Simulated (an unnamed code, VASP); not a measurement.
# NaSrBr3: results and run times by method

The system is a crystal of composition NaSrBr3. A run at the HSE06 level (5 atoms, 4×4×4 k mesh) needed 1.9 min in the unnamed code, on 4 threads of an Arm Neoverse V1.

Cell: 5 atoms, space group Cmmm, edges of 5.929, 5.929 and 5.928 Å, angles of 90°, 90° and 87.7°, 41.64 Å³ per atom. Single points with forces, stress and bands on a path, run with the unnamed code. Settings: a 4×4×4 k mesh; no spin polarisation. Hardware for each run: 4 threads of an Arm Neoverse V1.
- PBE (plane waves to 420 eV with PAW; also fields on a grid): 3.0 s; gap 2.96 eV, pressure 0.3 GPa
- r²SCAN (plane waves to 500 eV with PAW): 6.6 s; gap 3.69 eV, pressure 0.0 GPa
- HSE06 (plane waves to 420 eV with PAW): 1.9 min; gap 4.07 eV, pressure 0.1 GPa

No ratio to PBE is drawn for r²SCAN or HSE06, since the runs differ in settings. The gap is 1.11 eV wider with HSE06 than with PBE.

Starting cell: 5 atoms, space group Pm-3m, edges of 5.859 Å, angles of 90°, 40.22 Å³ per atom. Relaxation of cell and atoms, computed with VASP 6.6.1. Settings: plane waves to 550 eV with PAW (Br, Na_pv, Sr_sv); a 4×4×4 k mesh; no spin polarisation; r²SCAN+rVV10 with 1 MPI rank on an Intel Xeon. Result: relaxed volume 41.04 Å³/atom, gap 3.58 eV.

r²SCAN+rVV10 includes a first relaxation with PBE.

The HSE06 run was launched with `dft run input.yaml --threads 4 --pin off --max-ram 4608MiB --backend cpu --events-out ev --progress --plain --runs-dir out`.

Times are wall-clock times, each measured once on a host shared with other jobs, which makes it rough. The unnamed code was a development build of December 2026, and later builds may differ in speed. Gaps are read on the k mesh, which can miss the band edges. The results hold for the settings shown, and need not be converged.
